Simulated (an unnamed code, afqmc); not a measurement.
# Timings for BGeH2: PBE, CCSDT(Q) and more

BGeH2 has 4 atoms, and is taken here as neutral and with spin multiplicity 4, which need not be its ground state. A run at the CCSDT(Q)/cc-pVTZ level (101 basis functions) took 9.0 s in the unnamed code, on one NVIDIA H100 GPU and 2 threads of an AMD EPYC 7R13 (Zen 3).

Neighbour distances: B–Ge 2.00 Å, B–H 1.20 Å. Single points, run with the unnamed code. Settings: cc-pVTZ (101 functions); unrestricted.

| Method | Energy (hartree) | Correlation energy (hartree) | Wall time | Hardware | Notes |
| --- | --- | --- | --- | --- | --- |
| PBE | −2102.60555 | – | 3.3 s | 1 thread, AMD EPYC 7R13 (Zen 3) |  |
| r²SCAN | −2102.93939 | – | 3.8 s | 1 thread, AMD EPYC 7R13 (Zen 3) |  |
| HF | −2101.16558 | – | 1.3 s | 1 thread, AMD EPYC 7R13 (Zen 3) |  |
| B3LYP | −2103.01896 | – | 2.3 s | 1 thread, AMD EPYC 7R13 (Zen 3) |  |
| PBE0 | −2102.66697 | – | 2.2 s | 1 thread, AMD EPYC 7R13 (Zen 3) |  |
| ωB97M-V | −2102.82817 | – | 8.5 s | 1 thread, AMD EPYC 7R13 (Zen 3) |  |
| B2PLYP | −2102.52315 | – | 3.7 s | 1 thread, AMD EPYC 7R13 (Zen 3) | 15 frozen orbitals |
| RPA@PBE | −2101.47736 | −0.34392 | 6.0 s | 1 thread, AMD EPYC 7R13 (Zen 3) | 15 frozen orbitals |
| CCSD(T) | −2101.36208 | −0.19648 | 6.5 s | 1 thread, AMD EPYC 7R13 (Zen 3) | 15 frozen orbitals |
| CCSDT(Q) | −2101.36380 | −0.19820 | 9.0 s | 1 × NVIDIA H100 + 2 threads, AMD EPYC 7R13 (Zen 3) | 15 frozen orbitals |

No ratio to PBE is drawn for the higher levels, because of different hardware or searches for a lower state. CCSDT(Q) lies 1.72 millihartree below CCSD(T).

Another geometry was used too. Neighbour distances: B–Ge 1.93 Å, B–H 1.19 to 1.27 Å. Single point, run with afqmc (an in-house AFQMC program). Settings: cc-pVDZ (51 functions); unrestricted; 9 correlated electrons; integrals made beforehand. AFQMC/HF (phaseless, with the HF trial state; statistical error 1.30 millihartree) result: energy −2101.21227 hartree.

The CCSDT(Q)/cc-pVTZ run was launched with `dft run in.yaml --threads 2 --pin off --events-out ev --progress --plain --max-ram 15360MiB --backend cuda --devices 0, --max-vram 18GiB`.

Times are wall-clock times, each measured once on a shared host, where other jobs can slow it. Other jobs may have used the GPU too. The times of the unnamed code are those of a development build of December 2026. Unless noted, its times include a search for a lower state from other starts. Results belong to these settings; their convergence is not shown here.
